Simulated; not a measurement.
# What HF and r²SCAN cost for AlSi2H4OCl

AlSi2H4OCl has 9 atoms, and is taken here as neutral and with spin multiplicity 1. A run at the r²SCAN-D4/def2-SVP level (106 basis functions) needed 3.3 s, on 2 threads of an Arm Neoverse V1.

Neighbour distances include: Si–Cl 2.39 Å, Al–Cl 2.19 Å, Si–Si 2.30 Å, Si–O 1.58 Å. Single points, run with an electronic-structure code. Hardware for each run: 2 threads of an Arm Neoverse V1.

| Method | Basis | Energy (hartree) | Wall time | Notes |
| --- | --- | --- | --- | --- |
| r²SCAN-D4 | def2-SVP (106 functions) | −1358.68918 | 3.3 s | no search from other starts |
| HF | STO-3G (45 functions) | −1341.03573 | 0.24 s |  |

No ratio is drawn from the two times, since the runs differ in settings.

The r²SCAN-D4/def2-SVP run was launched with `dft run input.yaml --threads 2 --pin off --max-ram 4350MiB --events-out events.jsonl --progress --plain --runs-dir runs`.

Times are wall-clock times, each measured once on a shared host, where other jobs can slow it. The program was a development build of December 2026, and later builds may differ in speed. Unless noted, its times include a search for a lower state from other starts. The results hold for the settings shown, and need not be converged.
